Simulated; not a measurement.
# The cost of calculations on Sn15Se17

The system is a supercell of composition Sn15Se17. A run at the HSE06 level (32 atoms, 1×1×1 shifted k mesh) took 17 s, on one NVIDIA H100 GPU and 2 threads of an AMD EPYC 7R13 (Zen 3), building on an earlier run. Every run below took under a minute.

Cell: 32 atoms, edges of 11.812, 8.416 and 9.117 Å, angles of 90°, 28.32 Å³ per atom. Single points with forces, computed with an electronic-structure code. Settings: a 1×1×1 shifted k mesh; no spin polarisation. Each one ran with one NVIDIA H100 GPU and 2 threads of an AMD EPYC 7R13 (Zen 3).

| Method | Basis | Gap (eV) | Largest force (eV/Å) | Wall time | Notes |
| --- | --- | --- | --- | --- | --- |
| LDA | PAW (an earlier set), 420 eV | 1.13 | 0.240 | 3.0 s |  |
| PBE | PAW (an earlier set), 550 eV | 1.18 | 0.036 | 3.6 s |  |
| r²SCAN | PAW (an earlier set), 500 eV | 1.38 | 0.308 | 4.4 s |  |
| HSE06 | PAW (an earlier set), 420 eV | – | 0.462 | 17 s | started from an earlier run; also populations and analysis of states |

No ratio to PBE is drawn for r²SCAN or HSE06, since the runs differ in settings. At one k point in this cell, the results of HSE06 may be off.

Each time is the wall time of a single run on a shared host, where other jobs can slow it. Other jobs may have used the GPU too. The program was a development build of December 2026, and later builds may differ in speed. Gaps lie between the cell's highest filled and lowest empty level on the k mesh. The 1×1×1 mesh is coarse, and a denser one would cost more. Results belong to these settings; their convergence is not shown here.
